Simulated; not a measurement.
# CH4FO2Si: results and run times by method

CH4FO2Si (SMILES [O][SiH](F)CO) has 9 atoms, and is taken here as neutral and with spin multiplicity 2. A run at the r²SCAN-D4/def2-SVP level (94 basis functions) finished in 2.6 s, on 2 threads of an Arm Neoverse V2. Every run below took under ten seconds.

Neighbour distances include: Si–F 1.63 Å, Si–O 1.51 Å, Si–C 2.10 Å, C–O 1.35 Å. Single points, run with an electronic-structure code. Settings: unrestricted. Hardware for each run: 2 threads of an Arm Neoverse V2.
- r²SCAN-D4 (def2-SVP, 94 functions; no search from other starts): 2.6 s; energy −579.82050 hartree
- HF (STO-3G, 33 functions): 0.34 s; energy −570.97776 hartree

No cost ratio is given, since the runs differ in settings.

The r²SCAN-D4/def2-SVP run was launched with `dft run input.yaml --threads 2 --pin off --max-ram 4350MiB --events-out events.jsonl --progress --plain --runs-dir runs`.

Times are wall-clock times, each measured once on a host shared with other jobs, which makes it rough. The program was a development build of December 2026, and later builds may differ in speed. Unless noted, its times include a search for a lower state from other starts. Results belong to these settings; their convergence is not shown here.
